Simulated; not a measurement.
# The cost of calculations on Ag2Sn

Ag2Sn has 3 atoms, and is taken here as neutral and with spin multiplicity 1. A run at the CCSD(T)/def2-TZVPP level (162 basis functions) finished in 62 s, on 4 threads of an Arm Neoverse V2, building on an earlier run.

Neighbour distances: Ag–Sn 2.67 Å, Ag–Ag 3.18 Å. Single points, computed with an electronic-structure code. Settings: no search from other starts. Each run used 4 threads of an Arm Neoverse V2.

| Method | Basis | Energy (hartree) | Correlation energy (hartree) | HOMO–LUMO gap (eV) | Dipole (D) | Wall time | Notes |
| --- | --- | --- | --- | --- | --- | --- | --- |
| PBE-D4 | def2-TZVP (130 functions) | −508.37108 | – | 0.84 | 0.06 | 1.4 s | core potential; started from an earlier run; also forces |
| r²SCAN-D4 | def2-TZVP (130 functions) | −508.50987 | – | 1.10 | – | 2.8 s | core potential; started from an earlier run |
| HF | STO-3G (81 functions) | −16256.30895 | – | 7.29 | – | 1.4 s |  |
| B3LYP-D4 | def2-TZVP (130 functions) | −508.52247 | – | 1.89 | – | 1.6 s | core potential; started from an earlier run |
| HSE06-D4 | def2-TZVP (130 functions) | −508.32423 | – | 1.50 | – | 1.6 s | core potential; started from an earlier run |
| PBE0-D4 | def2-TZVP (130 functions) | −508.32639 | – | 2.23 | – | 1.6 s | core potential; started from an earlier run |
| B2PLYP | def2-TZVP (130 functions) | −507.83026 | – | – | – | 3.0 s | 4 frozen orbitals; core potential; started from an earlier run |
| MP2 | def2-TZVP (130 functions) | −506.88631 | −1.28122 | – | – | 1.4 s | 4 frozen orbitals; core potential; started from an earlier run |
| RPA@PBE | def2-TZVP (130 functions) | −507.21704 | −1.67888 | – | – | 3.2 s | 4 frozen orbitals; core potential; started from an earlier run |
| CCSD(T) | def2-TZVPP (162 functions) | −507.25349 | −1.64787 | – | – | 62 s | 4 frozen orbitals; core potential; started from an earlier run |

No ratio to PBE-D4/def2-TZVP is drawn for the higher levels, since the runs differ in settings.

The CCSD(T)/def2-TZVPP run was launched with `dft run in.yaml --threads 4 --pin off --events-out ev --progress --plain --max-ram 3916MiB`.

Times are wall-clock times, each measured once on a shared host, where other jobs can slow it. The program was a development build of December 2026, and later builds may differ in speed. Results belong to these settings; their convergence is not shown here.
